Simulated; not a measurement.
# The cost of calculations on GeNH4O

GeNH4O has 7 atoms, and is taken here with a charge of +1 and with spin multiplicity 1. A run at the CCSD(T)/def2-TZVP level (134 basis functions) took 53 s, on 1 thread of an Intel Xeon at 2.5 GHz (Skylake/Cascade Lake).

Neighbour distances include: Ge–O 1.70 Å, Ge–N 1.73 Å, Ge–H 1.51 Å, O–H 0.97 Å. Single points, run with an electronic-structure code. Settings: def2-TZVP (134 functions). Each run used 1 thread of an Arm Neoverse V2.

| Method | Energy (hartree) | Correlation energy (hartree) | Wall time | Notes |
| --- | --- | --- | --- | --- |
| PBE | −2208.73104 | – | 2.2 s |  |
| SVWN5 | −2205.04577 | – | 1.4 s |  |
| r²SCAN | −2209.11441 | – | 5.7 s |  |
| HF | −2206.84102 | – | 1.4 s |  |
| B3LYP | −2209.23924 | – | 3.3 s |  |
| PBE0-D4 | −2208.78747 | – | 3.6 s |  |
| ωB97M-V | −2209.02828 | – | 11 s |  |
| MP2 | −2207.51658 | −0.67554 | 2.4 s | 11 frozen orbitals |

With matching settings and hardware, r²SCAN took about 2.5 times as long as PBE, PBE0-D4 about 1.6 times and MP2 about 1.1 times. No ratio to PBE is drawn for ωB97M-V, since the runs differ in settings.

Another geometry was used too. Neighbour distances include: Ge–O 1.71 Å, Ge–N 1.73 Å, Ge–H 1.52 Å, O–H 0.97 Å. Single point, computed with an electronic-structure code. Settings: def2-TZVP (134 functions). CCSD(T) (11 frozen orbitals) took 53 s on 1 thread of an Intel Xeon at 2.5 GHz (Skylake/Cascade Lake). Result: energy −2207.55440 hartree, correlation energy −0.71228 hartree.

The CCSD(T) run was launched with `dft run input.yaml --threads 1 --pin off --max-ram 2610MiB --events-out events.jsonl --progress --plain --runs-dir runs`.

Times are wall-clock times, each measured once on a host shared with other jobs, which makes it rough. The times of the program are those of a development build of December 2026. Unless noted, its times include a search for a lower state from other starts. Results belong to these settings; their convergence is not shown here.
